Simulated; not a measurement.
# C2H8AlBS: results and run times by method

C2H8AlBS has 13 atoms, and is taken here as neutral and with spin multiplicity 1. A run at the CCSD(T)/def2-SVP level (118 basis functions) finished in 4.5 s, on 2 threads of an Intel Xeon 6975P-C (Granite Rapids). Every run below took under ten seconds.

Neighbour distances include: Al–S 2.47 Å, C–S 1.85 Å, Al–C 1.96 to 2.08 Å, B–C 1.49 Å. Single points, computed with an electronic-structure code. Hardware for each run: 2 threads of an Intel Xeon 6975P-C (Granite Rapids).

| Method | Basis | Energy (hartree) | Correlation energy (hartree) | Wall time | Notes |
| --- | --- | --- | --- | --- | --- |
| MP2 | def2-TZVPP (289 functions) | −745.29886 | −0.72532 | 5.1 s | 13 frozen orbitals |
| CCSD(T) | def2-SVP (118 functions) | −744.90415 | −0.66869 | 4.5 s | 13 frozen orbitals |

No ratio is drawn from the two times, since the runs differ in settings.

Another geometry was used too. Neighbour distances include: Al–S 2.42 Å, C–S 1.89 Å, Al–C 1.98 to 2.05 Å, B–C 1.51 Å. Single point, run with an electronic-structure code. Settings: def2-SVP (118 functions); no search from other starts. r²SCAN-D4 took 1.4 s on 2 threads of an Intel Xeon 6975P-C (Granite Rapids). Result: energy −746.08527 hartree, HOMO–LUMO gap 4.71 eV.

The CCSD(T)/def2-SVP run was launched with `dft run input.yaml --threads 2 --pin off --max-ram 5220MiB --events-out events.jsonl --progress --plain --runs-dir runs`.

Each time is the wall time of a single run on a shared host, where other jobs can slow it. The times of the program are those of a development build of December 2026. Unless noted, its times include a search for a lower state from other starts. Results belong to these settings; their convergence is not shown here.
